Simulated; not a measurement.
# C2H7BBrNO at 8 levels of theory: results, times and hardware

C2H7BBrNO (SMILES CN(C)B(O)Br) has 13 atoms, and is taken here as neutral and with spin multiplicity 1. A run at the CCSD(T)/def2-TZVPP level (301 basis functions) took 9.0 s, on one NVIDIA H100 GPU and 2 threads of an AMD EPYC 7R13 (Zen 3). Every run below took under ten seconds.

Neighbour distances include: B–Br 1.96 Å, C–N 1.44 to 1.45 Å, B–O 1.36 Å, B–N 1.39 Å. Single points, computed with an electronic-structure code. Hardware for each run: one NVIDIA H100 GPU and 2 threads of an AMD EPYC 7R13 (Zen 3).

| Method | Basis | Energy (hartree) | Correlation energy (hartree) | HOMO–LUMO gap (eV) | Dipole (D) | Wall time | Notes |
| --- | --- | --- | --- | --- | --- | --- | --- |
| PBE-D4 | def2-TZVPP (301 functions) | −2808.95666 | – | 5.82 | 1.41 | 3.5 s | also forces |
| r²SCAN-D4 | def2-TZVPP (301 functions) | −2809.48835 | – | 6.60 | 1.45 | 3.7 s | also forces |
| PBE0-D4 | def2-TZVPP (301 functions) | −2809.06927 | – | 7.93 | – | 3.1 s |  |
| ωB97M-V | def2-TZVPP (301 functions) | −2809.39276 | – | 11.55 | 1.37 | 7.0 s | also forces |
| ωB97X-V | def2-TZVPP (301 functions) | −2809.32874 | – | 12.08 | – | 5.5 s |  |
| B2PLYP | def2-TZVPP (301 functions) | −2809.05916 | – | – | – | 3.8 s | 14 frozen orbitals |
| MP2 | def2-QZVPP (584 functions) | −2808.06785 | −1.55558 | – | – | 7.0 s | 14 frozen orbitals |
| CCSD(T) | def2-TZVPP (301 functions) | −2807.70952 | −1.25757 | – | – | 9.0 s | 14 frozen orbitals |

No ratio to PBE-D4/def2-TZVPP is drawn for the higher levels, because of different settings or a GPU on a shared host. A busy host probably lengthened the run of PBE0-D4/def2-TZVPP.

The CCSD(T)/def2-TZVPP run was launched with `dft run in.yaml --threads 2 --pin off --events-out ev --progress --plain --max-ram 22528MiB --backend cuda --devices 0, --max-vram 18GiB`.

Each time is the wall time of a single run on a host shared with other jobs, which makes it rough. Other jobs may have used the GPU too. The program was a development build of December 2026, and later builds may differ in speed. Unless noted, its times include a search for a lower state from other starts. The results hold for the settings shown, and need not be converged.
